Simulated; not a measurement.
# PaSb at 2 levels of theory: results, times and hardware

The system is a crystal of composition PaSb. A run at the HSE06 level (2 atoms, 6×6×6 k mesh) finished in 5.8 min, on 4 threads of an Arm Neoverse N1, building on an earlier run.

Cell: 2 atoms, space group C2/m, edges of 4.462, 4.390 and 4.462 Å, angles of 60.1°, 60.5° and 60.1°, 31.08 Å³ per atom. Single points with forces, stress and populations, run with an electronic-structure code. Settings: plane waves to 420 eV with PAW; a 6×6×6 k mesh; spin-polarised; started from an earlier run. Each one ran with 4 threads of an Arm Neoverse N1.

| Method | Gap (eV) | Pressure (GPa) | Net moment (μB) | Wall time | Notes |
| --- | --- | --- | --- | --- | --- |
| PBE+U | none | 0.1 | 1.04 | 6.3 s | U = 3 eV on Pa |
| HSE06 | none | −2.5 | 1.05 | 5.8 min |  |

No cost ratio is given, since the runs differ in settings.

The HSE06 run was launched with `dft run input.yaml --threads 4 --pin off --max-ram 6144MiB --backend cpu --events-out ev --progress --plain --runs-dir out`.

Each time is the wall time of a single run on a shared host, where other jobs can slow it. The program was a development build of December 2026, and later builds may differ in speed. With spin, its times can include a search for a lower state. Results belong to these settings; their convergence is not shown here.
